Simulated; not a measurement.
# C3H6Si: results and run times by method

C3H6Si (SMILES C=C1C[SiH2]1) has 10 atoms, and is taken here as neutral and with spin multiplicity 1. A run at the CCSD(T)/def2-TZVPP level (219 basis functions) needed 70 s, on 2 threads of an Arm Neoverse V2.

Neighbour distances: Si–C 1.82 to 1.87 Å, C–C 1.32 to 1.51 Å, Si–H 1.48 Å, C–H 1.09 Å. Single points, run with an electronic-structure code. Each one ran with 2 threads of an Arm Neoverse V2.

| Method | Basis | Energy (hartree) | Correlation energy (hartree) | HOMO–LUMO gap (eV) | Dipole (D) | Wall time | Notes |
| --- | --- | --- | --- | --- | --- | --- | --- |
| LDA | def2-TZVPP (219 functions) | −405.11725 | – | 4.50 | – | 1.4 s |  |
| revPBE-D4 | def2-TZVPP (219 functions) | −407.32377 | – | 4.59 | – | 2.3 s |  |
| B97M-V | def2-TZVPP (219 functions) | −407.32511 | – | 5.07 | – | 11 s |  |
| r²SCAN-D4 | def2-TZVPP (219 functions) | −407.29371 | – | 5.00 | 0.23 | 5.5 s | also forces |
| HSE06-D4 | def2-TZVPP (219 functions) | −407.11479 | – | 5.92 | – | 3.3 s |  |
| LC-ωPBE | def2-TZVPP (219 functions) | −407.21624 | – | 11.66 | – | 2.7 s |  |
| PBE0-D4 | def2-TZVPP (219 functions) | −407.12906 | – | 6.71 | – | 2.9 s |  |
| B2PLYP | def2-TZVPP (219 functions) | −407.15903 | – | – | – | 5.5 s | 8 frozen orbitals |
| MP2 | def2-QZVPP (421 functions) | −406.66287 | −0.65094 | – | – | 23 s | 8 frozen orbitals |
| RPA@PBE | def2-TZVPP (219 functions) | −407.00038 | −1.04689 | – | – | 5.5 s | 8 frozen orbitals |
| CCSD(T) | def2-TZVPP (219 functions) | −406.67969 | −0.68192 | – | – | 70 s | 8 frozen orbitals |

At the same numerical settings on the same kind of machine, B2PLYP/def2-TZVPP took about 4.1 times as long as LDA/def2-TZVPP, RPA@PBE/def2-TZVPP about 4.1 times and CCSD(T)/def2-TZVPP about 52 times. No ratio to LDA/def2-TZVPP is drawn for r²SCAN-D4/def2-TZVPP or MP2/def2-QZVPP, since the runs differ in settings.

The CCSD(T)/def2-TZVPP run was launched with `dft run in.yaml --threads 2 --pin off --events-out ev --progress --plain --max-ram 4352MiB`.

Each time is the wall time of a single run on a host shared with other jobs, which makes it rough. The program was a development build of December 2026, and later builds may differ in speed. Unless noted, its times include a search for a lower state from other starts. The results hold for the settings shown, and need not be converged.
